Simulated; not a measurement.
# CH4AlNSi: results and run times by method

CH4AlNSi has 8 atoms, and is taken here as neutral and with spin multiplicity 1. A run at the CCSD(T)/def2-TZVPP level (202 basis functions) needed 93 s, on 2 threads of an Arm Neoverse V2.

Neighbour distances include: Al–Si 2.27 Å, Al–C 1.91 Å, C–N 1.33 Å, Si–H 1.61 Å. Single points, run with an electronic-structure code. Settings: def2-TZVPP (202 functions). Hardware for each run: 2 threads of an Arm Neoverse V2.

| Method | Energy (hartree) | Correlation energy (hartree) | HOMO–LUMO gap (eV) | Wall time | Notes |
| --- | --- | --- | --- | --- | --- |
| PBE-D4 | −626.73907 | – | – | 4.7 s |  |
| r²SCAN-D4 | −627.01716 | – | – | 11 s |  |
| B3LYP-D4 | −627.17695 | – | – | 3.1 s |  |
| PBE0-D4 | −626.77650 | – | 2.10 | 3.5 s |  |
| ωB97M-V | −627.02638 | – | – | 12 s |  |
| CCSD(T) | −626.03917 | −0.64677 | – | 93 s | 12 frozen orbitals |

On like hardware and at like settings, r²SCAN-D4 took about 2.3 times as long as PBE-D4, ωB97M-V about 2.5 times and CCSD(T) about 20 times.

The CCSD(T) run was launched with `dft run in.yaml --threads 2 --pin off --events-out ev --progress --plain --max-ram 4352MiB`.

Times are wall-clock times, each measured once on a host shared with other jobs, which makes it rough. The program was a development build of December 2026, and later builds may differ in speed. Unless noted, its times include a search for a lower state from other starts. The results hold for the settings shown, and need not be converged.
